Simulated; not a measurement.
# What PBE and HSE06 cost for Si15C15O

The system is a supercell of composition Si15C15O with a charge of −2 per cell. A run at the HSE06 level (31 atoms, 1×1×1 shifted k mesh) finished in 10 s, on 8 threads of an Arm Neoverse V2, building on an earlier run. Every run below took under a minute.

Cell: 31 atoms, edges of 7.586 Å, angles of 109.5°, 10.84 Å³ per atom. Single points with forces, run with an electronic-structure code. Settings: a 1×1×1 shifted k mesh; no spin polarisation. Each one ran with 8 threads of an Arm Neoverse V2.
- PBE (plane waves to 550 eV with PAW (an earlier set)): 2.0 s; gap 1.30 eV, largest force 0.010 eV/Å
- r²SCAN (plane waves to 500 eV with PAW (an earlier set)): 2.9 s; gap 1.67 eV, largest force 0.157 eV/Å
- HSE06 (plane waves to 420 eV with PAW (an earlier set); started from an earlier run; also populations and analysis of states): 10 s; gap 2.31 eV, largest force 0.222 eV/Å

No ratio to PBE is drawn for r²SCAN or HSE06, since the runs differ in settings.

The HSE06 run was launched with `dft run input.yaml --threads 8 --pin off --max-ram 19783MiB --backend cpu --events-out ev --progress --plain --runs-dir out`.

Times are wall-clock times, each measured once on a shared host, where other jobs can slow it. The program was a development build of December 2026, and later builds may differ in speed. Gaps lie between the cell's highest filled and lowest empty level on the k mesh. The 1×1×1 mesh is coarse, and a denser one would cost more. Results belong to these settings; their convergence is not shown here.
